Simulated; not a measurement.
# What PBE and CCSDT(Q) cost for BPNH

BPNH has 4 atoms, and is taken here with a charge of +1 and with spin multiplicity 2. A run at the CCSDT(Q)/cc-pVDZ level (51 basis functions) finished in 65 s, on 1 thread of an Arm Neoverse V1. Every run below took under five minutes.

Neighbour distances: P–N 1.63 Å, B–P 2.08 Å, B–N 1.45 Å, N–H 1.01 Å. Single points, run with an electronic-structure code. Hardware for each run: 1 thread of an Arm Neoverse V1.

| Method | Basis | Energy (hartree) | Correlation energy (hartree) | Wall time | Notes |
| --- | --- | --- | --- | --- | --- |
| LDA | cc-pVDZ (51 functions) | −419.16131 | – | 2.0 s | unrestricted |
| PBE | cc-pVDZ (51 functions) | −420.89719 | – | 2.9 s | unrestricted |
| r²SCAN | cc-pVDZ (51 functions) | −421.08224 | – | 4.2 s | unrestricted |
| HF | cc-pVDZ (51 functions) | −420.09610 | – | 1.6 s | unrestricted |
| B3LYP | cc-pVDZ (51 functions) | −421.17291 | – | 2.1 s | unrestricted |
| PBE0 | cc-pVDZ (51 functions) | −420.92678 | – | 2.3 s | unrestricted |
| ωB97M-V | cc-pVDZ (51 functions) | −421.11215 | – | 8.5 s | unrestricted |
| B2PLYP | cc-pVDZ (51 functions) | −420.94613 | – | 3.7 s | 7 frozen orbitals; unrestricted |
| RPA@PBE | cc-pVDZ (51 functions) | −420.59482 | −0.52463 | 4.9 s | 7 frozen orbitals; unrestricted |
| MRCISD+Q(13,7) | STO-3G (20 functions) | −415.48822 | – | 0.90 s | frozen core; restricted open-shell |
| CCSD(T) | cc-pVDZ (51 functions) | −420.45002 | −0.35392 | 8.0 s | 7 frozen orbitals; unrestricted |
| CCSDT(Q) | cc-pVDZ (51 functions) | −420.45269 | −0.35658 | 65 s | 7 frozen orbitals; unrestricted |

No ratio to PBE/cc-pVDZ is drawn for the higher levels, because of different settings or searches for a lower state. CCSDT(Q)/cc-pVDZ lies 2.67 millihartree below CCSD(T)/cc-pVDZ.

The CCSDT(Q)/cc-pVDZ run was launched with `dft run in.yaml --threads 1 --pin off --events-out ev --progress --plain --max-ram 2393MiB`.

Each time is the wall time of a single run on a host shared with other jobs, which makes it rough. The times of the program are those of a development build of December 2026. Unless noted, its times include a search for a lower state from other starts. The results hold for the settings shown, and need not be converged.
